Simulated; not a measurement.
What HF and r²SCAN cost for AlBH4Cl

AlBH4Cl has 7 atoms, and is taken here with a charge of −1 and with spin multiplicity 1. A run at the r²SCAN-D4/def2-SVPD level (103 basis functions) needed 1.7 s, on 2 threads of an Intel Xeon Platinum 8375C (Ice Lake). Every run below took under ten seconds.

Neighbour distances: Al–Cl 2.17 Å, Al–B 1.99 Å, Al–H 1.71 Å, B–H 1.21 Å. No bond of normal length joins AlBH2Cl, H and H, which come within 0.87 Å. Single points, run with an electronic-structure code. Each one ran with 2 threads of an Intel Xeon Platinum 8375C (Ice Lake).

Method     Basis                      Energy (hartree)  Wall time  Notes
r²SCAN-D4  def2-SVPD (103 functions)  −729.51672        1.7 s      no search from other starts
HF         STO-3G (27 functions)      −719.98404        0.14 s

No ratio is drawn from the two times, since the runs differ in settings.

The r²SCAN-D4/def2-SVPD run was launched with:
    dft run input.yaml --threads 2 --pin off --max-ram 4350MiB --events-out events.jsonl --progress --plain --runs-dir runs

Each time is the wall time of a single run on a shared host, where other jobs can slow it. The program was a development build of December 2026, and later builds may differ in speed. Unless noted, its times include a search for a lower state from other starts. Results belong to these settings; their convergence is not shown here.
